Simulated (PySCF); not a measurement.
The cost of calculations on C5H5BrOSi

C5H5BrOSi (SMILES O=CC1=C[SiH2]C(Br)=C1) has 13 atoms, and is taken here as neutral and with spin multiplicity 1. A run at the B3LYP/def2-SVP level (159 basis functions) needed 16 s in PySCF, on 1 thread of an Intel Xeon Platinum 8259CL (Cascade Lake).

Neighbour distances include: C–Br 1.89 Å, Si–C 1.89 to 1.90 Å, C–O 1.20 Å, C–C 1.34 to 1.47 Å. NMR calculation with field gradients and fields on a grid, run with PySCF 2.14.0 (with in-house routines). Settings: pcSseg-1 (192 functions); density fitting; continuum solvent, acetonitrile. mPW1PW91 took 57 s on 1 thread of an Intel Xeon Platinum 8259CL (Cascade Lake). Result: mean C shielding 20.9 ppm, mean H shielding 24.76 ppm, HOMO–LUMO gap 4.41 eV.

The geometry is the same as above. Single point, run with PySCF 2.14.0 (with in-house routines). Settings: def2-SVP (159 functions); density fitting; continuum solvent, acetonitrile. B3LYP took 16 s on 1 thread of an Intel Xeon Platinum 8259CL (Cascade Lake). Result: energy −3131.81307 hartree, HOMO–LUMO gap 4.01 eV, dipole 4.58 D.

Times are wall-clock times, each measured once on a shared host, where other jobs can slow it. Results belong to these settings; their convergence is not shown here.
